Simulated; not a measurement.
# N2H2 at 9 levels of theory: results, times and hardware

N2H2 has 4 atoms, and is taken here as neutral and with spin multiplicity 5, which need not be its ground state. A run at the RPA@PBE/cc-pVTZ level (88 basis functions) finished in 16 s, on one NVIDIA H100 GPU and 2 threads of an AMD EPYC 7R13 (Zen 3). Every run below took under a minute.

Neighbour distances: N–N 1.26 Å, N–H 1.01 Å. Single points, computed with an electronic-structure code. Settings: cc-pVTZ (88 functions); unrestricted.

| Method | Energy (hartree) | Correlation energy (hartree) | Wall time | Hardware | Notes |
| --- | --- | --- | --- | --- | --- |
| LDA | −109.36945 | – | 3.6 s | 1 × NVIDIA H100 + 2 threads, AMD EPYC 7R13 (Zen 3) |  |
| PBE | −110.16259 | – | 4.9 s | 1 × NVIDIA H100 + 2 threads, AMD EPYC 7R13 (Zen 3) |  |
| r²SCAN | −110.23957 | – | 4.4 s | 1 × NVIDIA H100 + 2 threads, AMD EPYC 7R13 (Zen 3) | also forces |
| HF | −109.70400 | – | 3.2 s | 1 thread, AMD EPYC 7R13 (Zen 3) |  |
| B3LYP | −110.28838 | – | 1.7 s | 1 × NVIDIA H100 + 2 threads, AMD EPYC 7R13 (Zen 3) |  |
| PBE0 | −110.16284 | – | 3.5 s | 1 × NVIDIA H100 + 2 threads, AMD EPYC 7R13 (Zen 3) | also forces |
| ωB97M-V | −110.22585 | – | 2.1 s | 1 × NVIDIA H100 + 2 threads, AMD EPYC 7R13 (Zen 3) | also forces |
| B2PLYP | −110.19141 | – | 5.5 s | 1 × NVIDIA H100 + 2 threads, AMD EPYC 7R13 (Zen 3) | 2 frozen orbitals |
| RPA@PBE | −110.25582 | −0.58044 | 16 s | 1 × NVIDIA H100 + 2 threads, AMD EPYC 7R13 (Zen 3) | 2 frozen orbitals |

No ratio to PBE is drawn for the higher levels, because of different settings or searches for a lower state. A busy host probably lengthened the run of HF.

The RPA@PBE run was launched with `dft run in.yaml --threads 2 --pin off --events-out ev --progress --plain --max-ram 16896MiB --backend cuda --devices 0, --max-vram 18GiB`.

Each time is the wall time of a single run on a host shared with other jobs, which makes it rough. Other jobs may have used the GPU too. The program was a development build of December 2026, and later builds may differ in speed. Unless noted, its times include a search for a lower state from other starts. The results hold for the settings shown, and need not be converged.
